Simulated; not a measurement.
# The cost of calculations on SiPH4Cl

SiPH4Cl has 7 atoms, and is taken here with a charge of −1 and with spin multiplicity 2. A run at the B3LYP/def2-mTZVP level (78 basis functions) took 4.0 s, on 2 threads of an Arm Neoverse V1. Every run below took under ten seconds.

Neighbour distances: Si–Cl 2.06 Å, Si–P 2.25 Å, P–H 1.42 Å, Si–H 1.48 Å. Single point with forces, run with an electronic-structure code. Settings: def2-mTZVPP (101 functions); unrestricted. revPBE0-D3(BJ)-ATM took 9.0 s on 2 threads of an Arm Neoverse V1. Result: energy −1093.28734 hartree.

Another geometry was used too. Neighbour distances: Si–Cl 1.85 Å, Si–P 2.41 Å, P–H 1.25 to 1.44 Å, Si–H 1.33 to 1.55 Å. The geometry need not be a minimum. Single point with forces, run with an electronic-structure code. Settings: def2-mTZVP (78 functions); unrestricted; density fitting. B3LYP took 4.0 s on 2 threads of an Arm Neoverse V1. Result: energy −1093.44874 hartree.

The B3LYP/def2-mTZVP run was launched with `dft run in.yaml --threads 2 --pin off --events-out ev --progress --plain --max-ram 4352MiB`.

Each time is the wall time of a single run on a host shared with other jobs, which makes it rough. The program was a development build of December 2026, and later builds may differ in speed. Unless noted, its times include a search for a lower state from other starts. Results belong to these settings; their convergence is not shown here.
